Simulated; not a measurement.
# GeAsH7O: results and run times by method

GeAsH7O has 10 atoms, and is taken here as neutral and with spin multiplicity 1. A run at the CCSD(T)/def2-TZVPP level (225 basis functions) finished in 96 s, on 8 threads of an Arm Neoverse V1. Every run below took under five minutes.

Neighbour distances: Ge–O 1.79 Å, As–H 1.52 Å, Ge–H 1.53 to 1.54 Å, O–H 0.96 Å. No bond of normal length joins GeH4O and AsH3, which come within 2.79 Å. The geometry need not be a minimum. Single points, run with an electronic-structure code. Each one ran with 8 threads of an Arm Neoverse V1.

| Method | Basis | Energy (hartree) | Correlation energy (hartree) | HOMO–LUMO gap (eV) | Wall time | Notes |
| --- | --- | --- | --- | --- | --- | --- |
| BLYP-D4 | def2-TZVPP (225 functions) | −4392.42563 | – | – | 1.1 s |  |
| PBE-D4 | def2-TZVPP (225 functions) | −4391.59422 | – | – | 1.1 s |  |
| B97M-V | def2-TZVPP (225 functions) | −4391.51806 | – | – | 4.3 s |  |
| r²SCAN-D4 | def2-TZVPP (225 functions) | −4392.27958 | – | – | 2.1 s |  |
| HF | STO-3G (48 functions) | −4338.92715 | – | – | 0.15 s |  |
| B3LYP-D4 | def2-TZVPP (225 functions) | −4392.44776 | – | – | 1.5 s |  |
| PBE0-D4 | def2-TZVPP (225 functions) | −4391.71947 | – | 7.65 | 1.8 s |  |
| ωB97M-V | def2-TZVPP (225 functions) | −4392.04637 | – | – | 4.2 s |  |
| PBE-QIDH | def2-TZVPP (225 functions) | −4391.05857 | – | – | 2.9 s | 19 frozen orbitals |
| MP2 | def2-QZVPP (445 functions) | −4389.99816 | −1.37020 | – | 12 s | 19 frozen orbitals |
| RPA@PBE | def2-TZVPP (225 functions) | −4389.76837 | −1.29930 | – | 2.6 s | 19 frozen orbitals |
| CCSD(T) | def2-TZVPP (225 functions) | −4389.39847 | −0.86257 | – | 96 s | 19 frozen orbitals |

With matching settings and hardware, PBE-QIDH/def2-TZVPP took about 2.7 times as long as PBE-D4/def2-TZVPP, RPA@PBE/def2-TZVPP about 2.5 times and CCSD(T)/def2-TZVPP about 91 times. No ratio to PBE-D4/def2-TZVPP is drawn for MP2/def2-QZVPP, since the runs differ in settings.

The CCSD(T)/def2-TZVPP run was launched with `dft run in.yaml --threads 8 --pin off --events-out ev --progress --plain --max-ram 19148MiB`.

Each time is the wall time of a single run on a shared host, where other jobs can slow it. The times of the program are those of a development build of December 2026. Unless noted, its times include a search for a lower state from other starts. The results hold for the settings shown, and need not be converged.
